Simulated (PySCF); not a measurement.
# How long does B3LYP take for C4H6O4?

C4H6O4 (SMILES O=C(O)CCC(=O)O) has 14 atoms, and is taken here as neutral and with spin multiplicity 1. An NMR calculation at the B3LYP/pcSseg-1 level (166 basis functions) needed 26 s in PySCF, on 1 thread of an Intel Xeon at 2.3 GHz. Every run below took under a minute.

Neighbour distances: C–O 1.20 to 1.34 Å, C–C 1.51 to 1.52 Å, O–H 0.97 Å, C–H 1.09 Å. NMR calculations, run with PySCF 2.14.0 (with in-house routines). Settings: pcSseg-1 (166 functions); density fitting. Each run used 1 thread of an Intel Xeon at 2.3 GHz.
- PBE: 38 s; mean C shielding 79.9 ppm, mean H shielding 27.81 ppm, HOMO–LUMO gap 5.39 eV
- B3LYP: 26 s; mean C shielding 76.8 ppm, mean H shielding 27.97 ppm, HOMO–LUMO gap 7.68 eV
- PBE0: 27 s; mean C shielding 82.8 ppm, mean H shielding 27.83 ppm, HOMO–LUMO gap 8.24 eV

At the same numerical settings on the same kind of machine, PBE0 took about 0.69 times as long as PBE. A ratio under one can come from fewer iterations or a quieter host.

Each time is the wall time of a single run on a host shared with other jobs, which makes it rough. The results hold for the settings shown, and need not be converged.
